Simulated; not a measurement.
AsNH2 at 10 levels of theory: results, times and hardware

AsNH2 has 4 atoms, and is taken here with a charge of +1 and with spin multiplicity 2. A run at the CCSD(T)/def2-QZVPP level (206 basis functions) took 9.8 min, on 1 thread of an Arm Neoverse V2.

Neighbour distances: As–N 1.76 Å, N–H 1.01 Å. Single points, run with an electronic-structure code.

Method   Basis                       Energy (hartree)  Correlation energy (hartree)  Wall time  Hardware                                            Notes
BLYP     def2-QZVPP (206 functions)  −2291.63760       –                             15 s       1 thread, Arm Neoverse V2                           unrestricted
PBE      def2-QZVPP (206 functions)  −2291.19390       –                             12 s       1 thread, Arm Neoverse V2                           unrestricted
B97M-V   def2-QZVPP (206 functions)  −2291.16132       –                             50 s       1 thread, Arm Neoverse V2                           unrestricted
r²SCAN   def2-QZVPP (206 functions)  −2291.54654       –                             31 s       1 thread, Arm Neoverse V2                           unrestricted
HF       def2-QZVPP (206 functions)  −2289.60834       –                             32 s       1 thread, Arm Neoverse V2                           unrestricted
B3LYP    def2-QZVPP (206 functions)  −2291.63503       –                             12 s       1 thread, Arm Neoverse V2                           unrestricted
PBE0     def2-QZVPP (206 functions)  −2291.25190       –                             12 s       1 thread, Arm Neoverse V2                           unrestricted
ωB97M-V  def2-QZVPP (206 functions)  −2291.44221       –                             29 s       1 thread, Arm Neoverse V2                           unrestricted
B2PLYP   def2-QZVPP (206 functions)  −2291.14230       –                             42 s       1 thread, Arm Neoverse V2                           15 frozen orbitals; unrestricted
CCSD(T)  def2-TZVPP (107 functions)  −2289.89854       −0.34482                      3.9 s      1 × NVIDIA H100 + 2 threads, AMD EPYC 7R13 (Zen 3)  15 frozen orbitals; restricted open-shell
CCSD(T)  def2-QZVPP (206 functions)  −2289.96515       −0.36363                      9.8 min    1 thread, Arm Neoverse V2                           15 frozen orbitals; restricted open-shell

No ratio to PBE/def2-QZVPP is drawn for the higher levels, because of different hardware or settings or searches for a lower state. ⟨S²⟩ of the unrestricted determinant reaches 0.98, against 0.75 for a pure spin state.

The CCSD(T)/def2-QZVPP run was launched with:
    dft run in.yaml --threads 1 --pin off --events-out ev --progress --plain --max-ram 2393MiB

Times are wall-clock times, each measured once on a shared host, where other jobs can slow it. Other jobs may have used the GPU too. The program was a development build of December 2026, and later builds may differ in speed. Unless noted, its times include a search for a lower state from other starts. Results belong to these settings; their convergence is not shown here.
